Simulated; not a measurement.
# Timings for CGaOSi: HF and r²SCAN

CGaOSi (SMILES [Si]=[C]1[O][Ga]1) has 4 atoms, and is taken here as neutral and with spin multiplicity 2. A run at the r²SCAN-D4/def2-SVP level (78 basis functions) needed 4.2 s, on 1 thread of an Intel Xeon Platinum 8375C (Ice Lake). Every run below took under a minute.

Neighbour distances: Ga–O 1.98 Å, Ga–C 2.14 Å, Si–C 1.76 Å, C–O 1.32 Å. Single points, run with an electronic-structure code. Settings: unrestricted. Each run used 1 thread of an Intel Xeon Platinum 8375C (Ice Lake).

| Method | Basis | Energy (hartree) | Wall time | Notes |
| --- | --- | --- | --- | --- |
| r²SCAN-D4 | def2-SVP (78 functions) | −2327.06681 | 4.2 s | no search from other starts |
| HF | STO-3G (37 functions) | −2297.71661 | 9.9 s |  |

No cost ratio is given, since the runs differ in settings. ⟨S²⟩ of the unrestricted determinant reaches 2.08, against 0.75 for a pure spin state.

The r²SCAN-D4/def2-SVP run was launched with `dft run input.yaml --threads 1 --pin off --max-ram 2610MiB --events-out events.jsonl --progress --plain --runs-dir runs`.

Each time is the wall time of a single run on a shared host, where other jobs can slow it. The times of the program are those of a development build of December 2026. Unless noted, its times include a search for a lower state from other starts. The results hold for the settings shown, and need not be converged.
